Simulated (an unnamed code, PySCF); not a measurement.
C3H3F3O: results and run times by method

C3H3F3O (SMILES CC(=O)C(F)(F)F) has 10 atoms, and is taken here as neutral and with spin multiplicity 1. A run at the MP2/def2-TZVPP level (259 basis functions) finished in 6.6 s in the unnamed code, on 2 threads of an Arm Neoverse V2.

Neighbour distances: C–F 1.32 to 1.35 Å, C–O 1.20 Å, C–C 1.50 to 1.55 Å, C–H 1.10 Å. Single points, computed with the unnamed code. Each run used 2 threads of an Arm Neoverse V2.

Method   Basis                       Energy (hartree)  Correlation energy (hartree)  HOMO–LUMO gap (eV)  Dipole (D)  Wall time  Notes
PBE0     def2-SVPD (176 functions)   −490.04237        –                             6.69                2.76        5.1 s      also forces
MP2      def2-TZVPP (259 functions)  −490.19459        −1.45167                      –                   –           6.6 s      7 frozen orbitals
CCSD(T)  def2-SVP (113 functions)    −489.33218        −1.18651                      –                   –           20 s       7 frozen orbitals

No ratio to PBE0/def2-SVPD is drawn for MP2/def2-TZVPP or CCSD(T)/def2-SVP, since the runs differ in settings.

Another geometry was used too. Neighbour distances: C–F 1.32 to 1.34 Å, C–O 1.20 Å, C–C 1.49 to 1.55 Å, C–H 1.09 Å. NMR calculations, computed with PySCF 2.14.0 (with in-house routines). Settings: pcSseg-2 (294 functions); density fitting. Each one ran with 1 thread of an Arm Neoverse V1.

Method   Mean C shielding (ppm)  Mean H shielding (ppm)  HOMO–LUMO gap (eV)
KT3      69.9                    29.26                   4.16
ωB97X-D  66.8                    29.23                   10.58

Another geometry was used too. Neighbour distances: C–F 1.33 to 1.34 Å, C–O 1.19 Å, C–C 1.49 to 1.56 Å, C–H 1.09 Å. Single point, run with the unnamed code. Settings: def2-SVP (113 functions); no search from other starts. r²SCAN-D4 took 2.0 s on 2 threads of an Arm Neoverse V2. Result: energy −490.27593 hartree.

The MP2/def2-TZVPP run was launched with:
    dft run input.yaml --threads 2 --pin off --max-ram 4350MiB --events-out events.jsonl --progress --plain --runs-dir runs

Each time is the wall time of a single run on a shared host, where other jobs can slow it. The times of the unnamed code are those of a development build of December 2026. Unless noted, its times include a search for a lower state from other starts. Results belong to these settings; their convergence is not shown here.
